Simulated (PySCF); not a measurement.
What PBE and B3LYP cost for C5H8Si

C5H8Si (SMILES C#C[SiH]1CCC1) has 14 atoms, and is taken here as neutral and with spin multiplicity 1. An NMR calculation at the B3LYP/pcSseg-1 level (149 basis functions) took 24 s in PySCF, on 1 thread of an Arm Neoverse N1.

Neighbour distances: Si–C 1.83 to 1.89 Å, C–C 1.22 to 1.55 Å, Si–H 1.49 Å, C–H 1.08 to 1.10 Å. NMR calculations, run with PySCF 2.14.0 (with in-house routines). Settings: pcSseg-1 (149 functions); density fitting. Hardware for each run: 1 thread of an Arm Neoverse N1.

Method   Mean C shielding (ppm)  Mean H shielding (ppm)  HOMO–LUMO gap (eV)  Wall time
KT3      136.0                   29.13                   5.40                32 s
PBE      130.5                   29.03                   5.31                32 s
B3LYP    129.8                   29.32                   7.01                24 s
LC-ωPBE  139.2                   29.37                   12.36               40 s
PBE0     135.0                   29.17                   7.42                24 s

With matching settings and hardware, PBE0 took about 0.75 times as long as PBE. A ratio under one can come from fewer iterations or a quieter host.

Each time is the wall time of a single run on a shared host, where other jobs can slow it. The results hold for the settings shown, and need not be converged.
